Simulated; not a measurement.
# C8H5NO at 2 levels of theory: results, times and hardware

C8H5NO (SMILES C#Cc1cccnc1C=O) has 15 atoms, and is taken here as neutral and with spin multiplicity 1. A run at the r²SCAN-D4/def2-SVP level (165 basis functions) took 5.1 s, on 2 threads of an Intel Xeon at 2.7 GHz. Every run below took under ten seconds.

Neighbour distances: C–O 1.20 Å, C–N 1.31 to 1.33 Å, C–C 1.20 to 1.47 Å, C–H 1.05 to 1.11 Å. Single points, computed with an electronic-structure code. Each run used 2 threads of an Intel Xeon at 2.7 GHz.
- r²SCAN-D4 (def2-SVP, 165 functions; no search from other starts): 5.1 s; energy −437.18035 hartree, HOMO–LUMO gap 2.82 eV
- HF (STO-3G, 55 functions): 0.74 s; energy −429.58712 hartree

No cost ratio is given, since the runs differ in settings.

The r²SCAN-D4/def2-SVP run was launched with `dft run input.yaml --threads 2 --pin off --max-ram 5220MiB --events-out events.jsonl --progress --plain --runs-dir runs`.

Each time is the wall time of a single run on a host shared with other jobs, which makes it rough. The program was a development build of December 2026, and later builds may differ in speed. Unless noted, its times include a search for a lower state from other starts. The results hold for the settings shown, and need not be converged.
